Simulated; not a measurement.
# Timings for BNH3O2F: r²SCAN, MP2 and more

BNH3O2F (SMILES NOB(O)F) has 8 atoms, and is taken here as neutral and with spin multiplicity 1. A run at the MP2/def2-TZVPP level (197 basis functions) needed 12 s, on 1 thread of an AMD EPYC (Zen 3).

Neighbour distances include: N–O 1.43 Å, B–F 1.32 Å, B–O 1.36 to 1.37 Å, O–H 0.97 Å. Single points, run with an electronic-structure code. Each run used 1 thread of an AMD EPYC (Zen 3).

| Method | Basis | Energy (hartree) | Correlation energy (hartree) | HOMO–LUMO gap (eV) | Dipole (D) | Wall time | Notes |
| --- | --- | --- | --- | --- | --- | --- | --- |
| PBE0 | def2-TZVPD (221 functions) | −331.59860 | – | 7.72 | 3.35 | 21 s | also forces |
| MP2 | def2-TZVPP (197 functions) | −331.32870 | −1.02631 | – | – | 12 s | 5 frozen orbitals |
| CCSD(T) | def2-SVP (85 functions) | −330.73889 | −0.84400 | – | – | 21 s | 5 frozen orbitals |

No ratio to PBE0/def2-TZVPD is drawn for MP2/def2-TZVPP or CCSD(T)/def2-SVP, since the runs differ in settings.

Another geometry was used too. Neighbour distances include: N–O 1.43 Å, B–F 1.34 Å, B–O 1.34 to 1.35 Å, O–H 0.96 Å. Single point, computed with an electronic-structure code. Settings: def2-SVP (85 functions); no search from other starts. r²SCAN-D4 took 3.9 s on 1 thread of an AMD EPYC (Zen 3). Result: energy −331.38235 hartree.

The MP2/def2-TZVPP run was launched with `dft run input.yaml --threads 1 --pin off --max-ram 2610MiB --events-out events.jsonl --progress --plain --runs-dir runs`.

Times are wall-clock times, each measured once on a host shared with other jobs, which makes it rough. The times of the program are those of a development build of December 2026. Unless noted, its times include a search for a lower state from other starts. The results hold for the settings shown, and need not be converged.
